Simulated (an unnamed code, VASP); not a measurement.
# How long does r²SCAN take for Lu3SbAs4?

The system is a crystal of composition Lu3SbAs4. A relaxation of cell and atoms at the r²SCAN+rVV10 level (8 atoms, 6×6×6 k mesh) needed 3.6 min in the unnamed code, on 4 threads of an Arm Neoverse V2.

Starting cell: 8 atoms, space group I-42m, edges of 7.725 Å, angles of 132.1°, 132.1° and 70°, 31.06 Å³ per atom. Relaxation of cell and atoms, computed with the unnamed code. Further output: fields on a grid. Settings: plane waves to 500 eV with PAW; a 6×6×6 k mesh; no spin polarisation. r²SCAN+rVV10 took 3.6 min on 4 threads of an Arm Neoverse V2. Result: relaxed volume 31.38 Å³/atom, gap 0.17 eV.

Another cell: 8 atoms, edges of 7.732, 7.719 and 7.725 Å, angles of 132.1°, 132.2° and 70°, 31.05 Å³ per atom. Single point with forces and stress, computed with VASP 6.6.1. Settings: plane waves to 600 eV with PAW (As, Lu, Sb); a 4×4×4 k mesh; no spin polarisation; PBEsol. Result: gap 0.06 eV, pressure 0.2 GPa, largest force 0.009 eV/Å.

The r²SCAN+rVV10 run was launched with `dft run input.yaml --threads 4 --pin off --max-ram 4608MiB --backend cpu --events-out ev --progress --plain --runs-dir out`.

Each time is the wall time of a single run on a host shared with other jobs, which makes it rough. The times of the unnamed code are those of a development build of December 2026. Gaps are read on the k mesh, which can miss the band edges. The results hold for the settings shown, and need not be converged.
